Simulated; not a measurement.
# The cost of calculations on Mo30Cu

The system is a supercell of composition Mo30Cu. A run at the r²SCAN level (31 atoms, 2×2×2 k mesh) took 31 s, on 8 threads of an AMD EPYC 7R43 (Zen 3).

Cell: 31 atoms, edges of 8.942 Å, angles of 60°, 16.31 Å³ per atom. Single points with forces, computed with an electronic-structure code. Settings: no spin polarisation. Each one ran with 8 threads of an AMD EPYC 7R43 (Zen 3).

| Method | Basis | k mesh | Gap (eV) | Largest force (eV/Å) | Wall time |
| --- | --- | --- | --- | --- | --- |
| PBE | PAW (an earlier set), 420 eV | 4×4×4 | none | 0.246 | 1.9 min |
| r²SCAN | PAW (an earlier set), 500 eV | 2×2×2 | none | 0.094 | 31 s |

No ratio is drawn from the two times, since the runs differ in settings.

The r²SCAN run was launched with `dft run input.yaml --threads 8 --pin off --max-ram 18841MiB --backend cpu --events-out ev --progress --plain --runs-dir out`.

Times are wall-clock times, each measured once on a host shared with other jobs, which makes it rough. The times of the program are those of a development build of December 2026. The results hold for the settings shown, and need not be converged.
